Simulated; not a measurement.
# Timings for PbSnS2: PBE, HSE06 and more

The system is a crystal of composition PbSnS2. A run at the HSE06 level (8 atoms, 4×4×2 k mesh) finished in 4.0 min, on 4 threads of an Arm Neoverse V2.

Cell: 8 atoms, space group Cc, edges of 4.161, 4.161 and 11.788 Å, angles of 98.2°, 98.2° and 90.2°, 24.99 Å³ per atom. Single points with forces, stress and bands on a path, run with an electronic-structure code. Settings: no spin polarisation. Hardware for each run: 4 threads of an Arm Neoverse V2.
- PBE (plane waves to 420 eV with PAW; 6×6×2 mesh): 19 s; gap 0.87 eV, pressure 2.1 GPa, largest force 0.188 eV/Å
- r²SCAN (plane waves to 500 eV with PAW; 6×6×2 mesh): 21 s; gap 1.06 eV, pressure 1.0 GPa, largest force 0.026 eV/Å
- HSE06 (plane waves to 420 eV with PAW; 4×4×2 mesh; also fields on a grid): 4.0 min; gap 1.31 eV, pressure 0.5 GPa, largest force 0.100 eV/Å
- PBE0 (plane waves to 420 eV with PAW; 4×4×2 mesh): 3.6 min; gap 1.92 eV, pressure 0.5 GPa, largest force 0.113 eV/Å

No ratio to PBE is drawn for r²SCAN, HSE06 or PBE0, since the runs differ in settings.

Starting cell: 8 atoms, space group Cc, edges of 4.144, 4.146 and 11.688 Å, angles of 97.9°, 98° and 90.1°, 24.61 Å³ per atom. Relaxation of cell and atoms, run with an electronic-structure code. Settings: plane waves to 500 eV with PAW; a 6×6×2 k mesh; no spin polarisation. r²SCAN+rVV10 took 2.3 min on 4 threads of an Arm Neoverse V2. Result: relaxed volume 24.99 Å³/atom, gap 1.04 eV.

The HSE06 run was launched with `dft run input.yaml --threads 4 --pin off --max-ram 5529MiB --backend cpu --events-out ev --progress --plain --runs-dir out`.

Each time is the wall time of a single run on a shared host, where other jobs can slow it. The program was a development build of December 2026, and later builds may differ in speed. Gaps are read on the k mesh, which can miss the band edges. The results hold for the settings shown, and need not be converged.
